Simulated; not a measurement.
What PBE and MP2 cost for C4Ga

C4Ga has 5 atoms, and is taken here with a charge of −1 and with spin multiplicity 5, which need not be its ground state. A run at the MP2/def2-TZVPD level (202 basis functions) took 49 s, on 4 threads of an AMD EPYC 9R45 (Zen 5), building on an earlier run.

Neighbour distances: Ga–C 1.86 Å, C–C 1.29 to 1.32 Å. Single points, computed with an electronic-structure code. Settings: unrestricted; no search from other starts. Hardware for each run: 4 threads of an AMD EPYC 9R45 (Zen 5).

Method     Basis                       Energy (hartree)  Correlation energy (hartree)  Wall time  Notes
LDA        def2-TZVPD (202 functions)  −2072.62975       –                             3.0 s      started from an earlier run
PBE-D4     def2-TZVPD (202 functions)  −2076.58946       –                             5.5 s      started from an earlier run
r²SCAN-D4  def2-TZVPD (202 functions)  −2076.97309       –                             20 s       started from an earlier run
HF         STO-3G (38 functions)       −2050.28812       –                             0.70 s
PBE0-D4    def2-TZVPD (202 functions)  −2076.61993       –                             11 s       started from an earlier run
B2PLYP     def2-TZVPD (202 functions)  −2076.56011       –                             47 s       13 frozen orbitals; started from an earlier run
MP2        def2-TZVPD (202 functions)  −2075.24608       −0.71177                      49 s       13 frozen orbitals; started from an earlier run

No ratio to PBE-D4/def2-TZVPD is drawn for the higher levels, because of a start from an earlier run. The highest filled level lies above zero in at least one run, where the extra charge is then held only by the finite basis. ⟨S²⟩ of the unrestricted determinant reaches 6.45, against 6.00 for a pure spin state.

The MP2/def2-TZVPD run was launched with:
    dft run in.yaml --threads 4 --pin off --events-out ev --progress --plain --max-ram 4787MiB

Times are wall-clock times, each measured once on a host shared with other jobs, which makes it rough. The times of the program are those of a development build of December 2026. The results hold for the settings shown, and need not be converged.
